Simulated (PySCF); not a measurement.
# C5H5F3O2S at 2 levels of theory: results, times and hardware

C5H5F3O2S (SMILES C=CC=CS(=O)(=O)C(F)(F)F) has 16 atoms, and is taken here as neutral and with spin multiplicity 1. An NMR calculation at the PBE0/pcSseg-1 level (219 basis functions) needed 33 s in PySCF, on 2 threads of an AMD EPYC 7B13 (Zen 3). Every run below took under five minutes.

Neighbour distances include: S–O 1.45 to 1.46 Å, C–S 1.76 to 1.87 Å, C–F 1.32 Å, C–C 1.34 to 1.45 Å. NMR calculations, run with PySCF 2.14.0 (with in-house routines). Settings: density fitting. Hardware for each run: 2 threads of an AMD EPYC 7B13 (Zen 3).
- PBE0 (pcSseg-1, 219 functions; also field gradients and fields on a grid): 33 s; mean C shielding 45.2 ppm, mean H shielding 24.62 ppm, HOMO–LUMO gap 5.53 eV
- ωB97X-D (pcSseg-2, 473 functions): 1.8 min; mean C shielding 40.6 ppm, mean H shielding 24.63 ppm, HOMO–LUMO gap 8.95 eV

No cost ratio is given, since the runs differ in settings.

Each time is the wall time of a single run on a host shared with other jobs, which makes it rough. Results belong to these settings; their convergence is not shown here.
